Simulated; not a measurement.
# C5H12OS at 3 levels of theory: results, times and hardware

C5H12OS (SMILES COCC(C)(C)S) has 19 atoms, and is taken here as neutral and with spin multiplicity 1. A run at the CCSD(T)/def2-SVP level (162 basis functions) took 57 s, on 4 threads of an Arm Neoverse V1. Every run below took under a minute.

Neighbour distances include: C–S 1.87 Å, C–O 1.40 to 1.41 Å, C–C 1.53 Å, S–H 1.35 Å. Single points, computed with an electronic-structure code. Each one ran with 4 threads of an Arm Neoverse V1.
- MP2 (def2-TZVPP, 396 functions; 11 frozen orbitals): 14 s; energy −670.11842 hartree, correlation energy −1.29814 hartree
- CCSD(T) (def2-SVP, 162 functions; 11 frozen orbitals): 57 s; energy −669.54018 hartree, correlation energy −1.16020 hartree

No ratio is drawn from the two times, since the runs differ in settings.

Another geometry was used too. Neighbour distances include: C–S 1.85 Å, C–O 1.40 to 1.41 Å, C–C 1.52 to 1.53 Å, S–H 1.33 Å. Single point, computed with an electronic-structure code. Settings: def2-SVP (162 functions); no search from other starts. r²SCAN-D4 took 2.5 s on 4 threads of an Arm Neoverse V1. Result: energy −670.64624 hartree.

The CCSD(T)/def2-SVP run was launched with `dft run input.yaml --threads 4 --pin off --max-ram 7830MiB --events-out events.jsonl --progress --plain --runs-dir runs`.

Times are wall-clock times, each measured once on a host shared with other jobs, which makes it rough. The times of the program are those of a development build of December 2026. Unless noted, its times include a search for a lower state from other starts. The results hold for the settings shown, and need not be converged.
